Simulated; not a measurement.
# Hf32TiO64 at 3 levels of theory: results, times and hardware

The system is a supercell of composition Hf32TiO64. A run at the HSE06 level (97 atoms, 1×1×1 k mesh) finished in 21 s, on one NVIDIA H100 GPU and 4 threads of an AMD EPYC 7R13 (Zen 3), building on an earlier run.

Cell: 97 atoms, edges of 10.323, 10.425 and 10.705 Å, angles of 90°, 99.7° and 90°, 11.71 Å³ per atom. Single points with forces, computed with an electronic-structure code. Settings: no spin polarisation. Each one ran with one NVIDIA H100 GPU and 4 threads of an AMD EPYC 7R13 (Zen 3).

| Method | Basis | k mesh | Gap (eV) | Largest force (eV/Å) | Wall time | Notes |
| --- | --- | --- | --- | --- | --- | --- |
| PBE | PAW (an earlier set), 420 eV | 2×2×2 shifted | 0.78 | 0.053 | 14 s | started from an earlier run; also populations and analysis of states |
| r²SCAN | PAW (an earlier set), 500 eV | 1×1×1 | 0.80 | 0.264 | 3.2 s |  |
| HSE06 | PAW (an earlier set), 420 eV | 1×1×1 | 1.27 | 0.556 | 21 s | started from an earlier run; also populations and analysis of states |

No ratio to PBE is drawn for r²SCAN or HSE06, since the runs differ in settings.

Times are wall-clock times, each measured once on a host shared with other jobs, which makes it rough. Other jobs may have used the GPU too. The times of the program are those of a development build of December 2026. Gaps lie between the cell's highest filled and lowest empty level on the k mesh. Results belong to these settings; their convergence is not shown here.
